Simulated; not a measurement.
# Timings for CH5F2N: PBE, CCSD(T) and more

CH5F2N (SMILES FCF.N) has 9 atoms, and is taken here as neutral and with spin multiplicity 1. A run at the CCSD(T)/def2-TZVPPD level (239 basis functions) finished in 2.0 min, on 4 threads of an Arm Neoverse V1. Every run below took under five minutes.

Neighbour distances: C–F 1.35 Å, N–H 1.01 Å, C–H 1.09 Å. No bond of normal length joins NH3 and CH2F2, which come within 2.69 Å. Single points, run with an electronic-structure code. Hardware for each run: 4 threads of an Arm Neoverse V1.

| Method | Basis | Energy (hartree) | Correlation energy (hartree) | HOMO–LUMO gap (eV) | Wall time | Notes |
| --- | --- | --- | --- | --- | --- | --- |
| PBE-D4 | def2-TZVPPD (239 functions) | −295.37115 | – | – | 1.4 s |  |
| revPBE-D4 | def2-TZVPPD (239 functions) | −295.59522 | – | – | 1.4 s |  |
| B97M-V | def2-TZVPPD (239 functions) | −295.59468 | – | – | 6.5 s |  |
| r²SCAN-D4 | def2-TZVPPD (239 functions) | −295.54026 | – | – | 2.8 s |  |
| HF | STO-3G (25 functions) | −290.07859 | – | – | 0.10 s |  |
| B3LYP-D4 | def2-TZVPPD (239 functions) | −295.69358 | – | – | 2.3 s |  |
| PBE0-D4 | def2-TZVPPD (239 functions) | −295.37783 | – | 7.66 | 1.9 s |  |
| ωB97M-V | def2-TZVPPD (239 functions) | −295.58065 | – | – | 5.5 s |  |
| B2PLYP | def2-TZVPPD (239 functions) | −295.49482 | – | – | 3.9 s | 4 frozen orbitals |
| MP2 | def2-QZVPPD (423 functions) | −295.22802 | −0.98418 | – | 14 s | 4 frozen orbitals |
| CCSD(T) | def2-TZVPPD (239 functions) | −295.19709 | −0.96551 | – | 2.0 min | 4 frozen orbitals |

At the same numerical settings on the same kind of machine, ωB97M-V/def2-TZVPPD took about 3.9 times as long as PBE-D4/def2-TZVPPD, B2PLYP/def2-TZVPPD about 2.8 times and CCSD(T)/def2-TZVPPD about 85 times. No ratio to PBE-D4/def2-TZVPPD is drawn for MP2/def2-QZVPPD, since the runs differ in settings.

The CCSD(T)/def2-TZVPPD run was launched with `dft run in.yaml --threads 4 --pin off --events-out ev --progress --plain --max-ram 9574MiB`.

Each time is the wall time of a single run on a host shared with other jobs, which makes it rough. The times of the program are those of a development build of December 2026. Unless noted, its times include a search for a lower state from other starts. The results hold for the settings shown, and need not be converged.
